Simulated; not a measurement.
# Timings for C3H7BeBr: HF and r²SCAN

C3H7BeBr has 12 atoms, and is taken here as neutral and with spin multiplicity 1. A run at the r²SCAN-D4/def2-SVP level (118 basis functions) took 2.7 s, on 2 threads of an Arm Neoverse V2. Every run below took under ten seconds.

Neighbour distances include: C–Br 1.97 Å, Be–Br 2.20 Å, C–C 1.51 to 1.53 Å, Be–C 1.78 Å. Single points, run with an electronic-structure code. Each run used 2 threads of an Arm Neoverse V2.

| Method | Basis | Energy (hartree) | Wall time | Notes |
| --- | --- | --- | --- | --- |
| r²SCAN-D4 | def2-SVP (118 functions) | −2706.91179 | 2.7 s | no search from other starts |
| HF | STO-3G (45 functions) | −2675.43266 | 0.20 s |  |

No cost ratio is given, since the runs differ in settings.

The r²SCAN-D4/def2-SVP run was launched with `dft run input.yaml --threads 2 --pin off --max-ram 4350MiB --events-out events.jsonl --progress --plain --runs-dir runs`.

Each time is the wall time of a single run on a host shared with other jobs, which makes it rough. The program was a development build of December 2026, and later builds may differ in speed. Unless noted, its times include a search for a lower state from other starts. Results belong to these settings; their convergence is not shown here.
